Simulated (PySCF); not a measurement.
# The cost of calculations on LaH2S2

LaH2S2 has 5 atoms, and is taken here as neutral and with spin multiplicity 1. A run at the ωB97X level (77 basis functions) took 3.8 s in PySCF, on 2 threads of an AMD EPYC 9R14 (Zen 4), building on an earlier run. Every run below took under ten seconds.

Neighbour distances: La–S 2.83 Å, S–H 1.36 Å. Single points with forces, run with PySCF 2.14.0. Settings: La lcecp-0-SVP with ECP47, S def2-SVP, H def2-SVP (77 functions); density fitting; one f electron in the core, outside the multiplicity; started from an earlier run. Each one ran with 2 threads of an AMD EPYC 9R14 (Zen 4).

| Method | Energy (hartree) | HOMO–LUMO gap (eV) | Dipole (D) | Wall time |
| --- | --- | --- | --- | --- |
| revPBE | −823.40463 | 2.48 | 8.33 | 3.4 s |
| ωB97X | −823.51207 | 7.87 | 9.41 | 3.8 s |

No ratio is drawn from the two times, because of a start from an earlier run.

The ωB97X run was launched with `OMP_NUM_THREADS=2 python run.py`.

Times are wall-clock times, each measured once on a shared host, where other jobs can slow it. The results hold for the settings shown, and need not be converged.
